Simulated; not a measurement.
# The cost of calculations on CH3BSe

CH3BSe has 6 atoms, and is taken here as neutral and with spin multiplicity 1. A run at the CCSD(T)/def2-TZVPP level (152 basis functions) finished in 27 s, on 2 threads of an Arm Neoverse V2.

Neighbour distances include: C–Se 1.95 Å, B–Se 2.13 Å, B–C 1.37 Å, Se–H 1.49 Å. Single points, run with an electronic-structure code. Settings: def2-TZVPP (152 functions). Each run used 2 threads of an Arm Neoverse V2.

| Method | Energy (hartree) | Correlation energy (hartree) | HOMO–LUMO gap (eV) | Wall time | Notes |
| --- | --- | --- | --- | --- | --- |
| PBE-D4 | −2465.81964 | – | – | 1.5 s |  |
| r²SCAN-D4 | −2466.21836 | – | – | 3.3 s |  |
| B3LYP-D4 | −2466.31999 | – | – | 2.1 s |  |
| PBE0-D4 | −2465.90439 | – | 6.86 | 2.0 s |  |
| ωB97M-V | −2466.10088 | – | – | 7.0 s |  |
| CCSD(T) | −2464.67828 | −0.58645 | – | 27 s | 11 frozen orbitals |

With matching settings and hardware, r²SCAN-D4 took about 2.2 times as long as PBE-D4, ωB97M-V about 4.7 times and CCSD(T) about 18 times.

The CCSD(T) run was launched with `dft run in.yaml --threads 2 --pin off --events-out ev --progress --plain --max-ram 4352MiB`.

Times are wall-clock times, each measured once on a shared host, where other jobs can slow it. The times of the program are those of a development build of December 2026. Unless noted, its times include a search for a lower state from other starts. Results belong to these settings; their convergence is not shown here.
